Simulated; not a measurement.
Timings for Hg2O3: PBE, CCSD(T) and more

Hg2O3 has 5 atoms, and is taken here with a charge of −1 and with spin multiplicity 2. A run at the CCSD(T)/def2-SVPD level (139 basis functions) took 7.6 min, on 4 threads of an Arm Neoverse V1, building on an earlier run.

Neighbour distances: Hg–O 2.02 to 2.31 Å. Single points, computed with an electronic-structure code. Settings: unrestricted; no search from other starts; core potential; started from an earlier run. Each one ran with 4 threads of an Arm Neoverse V1.

Method     Basis                       Energy (hartree)  Correlation energy (hartree)  Wall time  Notes
PBE-D4     def2-TZVPD (212 functions)  −532.47135        –                             13 s       also forces
r²SCAN-D4  def2-TZVPD (212 functions)  −532.64837        –                             28 s
HSE06-D4   def2-TZVPD (212 functions)  −532.34432        –                             21 s
PBE0-D4    def2-TZVPD (212 functions)  −532.35545        –                             21 s
ωB97X-V    def2-TZVPD (212 functions)  −532.44037        –                             58 s
PBE-QIDH   def2-TZVPD (212 functions)  −531.93563        –                             20 s       3 frozen orbitals
MP2        def2-TZVPD (212 functions)  −531.12250        −1.53610                      11 s       3 frozen orbitals
CCSD(T)    def2-SVPD (139 functions)   −530.60748        −1.30238                      7.6 min    3 frozen orbitals

No ratio to PBE-D4/def2-TZVPD is drawn for the higher levels, since the runs differ in settings. ⟨S²⟩ of the unrestricted determinant reaches 1.92, against 0.75 for a pure spin state.

The CCSD(T)/def2-SVPD run was launched with:
    dft run in.yaml --threads 4 --pin off --events-out ev --progress --plain --max-ram 4787MiB

Times are wall-clock times, each measured once on a shared host, where other jobs can slow it. The times of the program are those of a development build of December 2026. The results hold for the settings shown, and need not be converged.
